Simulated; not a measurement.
# CH4Al2N at 4 levels of theory: results, times and hardware

CH4Al2N has 8 atoms, and is taken here as neutral and with spin multiplicity 2. A run at the CCSD(T)/def2-SVP level (84 basis functions) took 6.9 s, on 2 threads of an Arm Neoverse V1.

Neighbour distances include: Al–Al 2.62 Å, Al–N 1.81 to 1.82 Å, Al–C 1.97 to 2.01 Å, Al–H 1.59 Å. Single points, computed with an electronic-structure code. Settings: unrestricted. Hardware for each run: 2 threads of an Arm Neoverse V1.
- PBE0 (def2-TZVPD, 196 functions; also forces): 10 s; energy −579.85638 hartree, dipole 0.33 D
- MP2 (def2-TZVPP, 202 functions; 12 frozen orbitals): 4.8 s; energy −579.07704 hartree, correlation energy −0.51451 hartree
- CCSD(T) (def2-SVP, 84 functions; 12 frozen orbitals): 6.9 s; energy −578.74520 hartree, correlation energy −0.46423 hartree

No ratio to PBE0/def2-TZVPD is drawn for MP2/def2-TZVPP or CCSD(T)/def2-SVP, since the runs differ in settings.

Another geometry was used too. Neighbour distances include: Al–Al 2.62 Å, Al–N 1.82 to 1.83 Å, Al–C 2.01 to 2.07 Å, Al–H 1.54 Å. Single point, run with an electronic-structure code. Settings: def2-SVP (84 functions); unrestricted; no search from other starts. r²SCAN-D4 took 3.6 s on 2 threads of an Arm Neoverse V1. Result: energy −579.81101 hartree.

The CCSD(T)/def2-SVP run was launched with `dft run input.yaml --threads 2 --pin off --max-ram 4350MiB --events-out events.jsonl --progress --plain --runs-dir runs`.

Times are wall-clock times, each measured once on a host shared with other jobs, which makes it rough. The times of the program are those of a development build of December 2026. Unless noted, its times include a search for a lower state from other starts. Results belong to these settings; their convergence is not shown here.
